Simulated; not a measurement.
# The cost of calculations on C2H3NNa

C2H3NNa has 7 atoms, and is taken here with a charge of +1 and with spin multiplicity 1. A run at the CCSD(T)/def2-TZVPPD level (197 basis functions) needed 53 s, on 2 threads of an Intel Xeon Platinum 8259CL (Cascade Lake).

Neighbour distances: Na–N 2.25 Å, C–N 1.15 Å, C–C 1.44 Å, C–H 1.09 Å. Single points, run with an electronic-structure code. Hardware for each run: 2 threads of an Intel Xeon Platinum 8259CL (Cascade Lake).

| Method | Basis | Energy (hartree) | Correlation energy (hartree) | Wall time | Notes |
| --- | --- | --- | --- | --- | --- |
| PBE-D4 | def2-TZVPPD (197 functions) | −294.65690 | – | 2.9 s |  |
| revPBE-D4 | def2-TZVPPD (197 functions) | −294.87461 | – | 2.6 s |  |
| B97M-V | def2-TZVPPD (197 functions) | −294.89623 | – | 9.5 s |  |
| r²SCAN-D4 | def2-TZVPPD (197 functions) | −294.83413 | – | 4.4 s |  |
| HF | STO-3G (27 functions) | −290.11570 | – | 0.20 s |  |
| B3LYP-D4 | def2-TZVPPD (197 functions) | −294.96308 | – | 3.8 s |  |
| HSE06-D4 | def2-TZVPPD (197 functions) | −294.66766 | – | 3.1 s |  |
| ωB97M-V | def2-TZVPPD (197 functions) | −294.87484 | – | 11 s |  |
| B2PLYP | def2-TZVPPD (197 functions) | −294.76693 | – | 6.5 s | 4 frozen orbitals |
| MP2 | def2-QZVPPD (346 functions) | −294.44286 | −0.72978 | 19 s | 4 frozen orbitals |
| CCSD(T) | def2-TZVPPD (197 functions) | −294.42097 | −0.71978 | 53 s | 4 frozen orbitals |

With matching settings and hardware, ωB97M-V/def2-TZVPPD took about 3.8 times as long as PBE-D4/def2-TZVPPD, B2PLYP/def2-TZVPPD about 2.2 times and CCSD(T)/def2-TZVPPD about 18 times. No ratio to PBE-D4/def2-TZVPPD is drawn for MP2/def2-QZVPPD, since the runs differ in settings.

The CCSD(T)/def2-TZVPPD run was launched with `dft run in.yaml --threads 2 --pin off --events-out ev --progress --plain --max-ram 5222MiB`.

Times are wall-clock times, each measured once on a shared host, where other jobs can slow it. The program was a development build of December 2026, and later builds may differ in speed. Unless noted, its times include a search for a lower state from other starts. The results hold for the settings shown, and need not be converged.
